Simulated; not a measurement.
# How long does CCSD(T) take for In2H4S2F2?

In2H4S2F2 has 10 atoms, and is taken here as neutral and with spin multiplicity 1. A run at the CCSD(T)/def2-SVP level (136 basis functions) took 64 s, on 2 threads of an Arm Neoverse V2.

Neighbour distances: In–F 2.26 Å, S–H 1.35 Å. No bond of normal length joins In2F2, H2S and H2S, which come within 2.24 Å. Single points, computed with an electronic-structure code. Settings: core potential. Each run used 2 threads of an Arm Neoverse V2.
- MP2 (def2-TZVPP, 302 functions; 20 frozen orbitals): 20 s; energy −1376.42374 hartree, correlation energy −1.46599 hartree
- CCSD(T) (def2-SVP, 136 functions; 20 frozen orbitals): 64 s; energy −1375.33554 hartree, correlation energy −0.90626 hartree

No cost ratio is given, since the runs differ in settings.

The CCSD(T)/def2-SVP run was launched with `dft run input.yaml --threads 2 --pin off --max-ram 6090MiB --events-out events.jsonl --progress --plain --runs-dir runs`.

Times are wall-clock times, each measured once on a host shared with other jobs, which makes it rough. The program was a development build of December 2026, and later builds may differ in speed. Unless noted, its times include a search for a lower state from other starts. The results hold for the settings shown, and need not be converged.
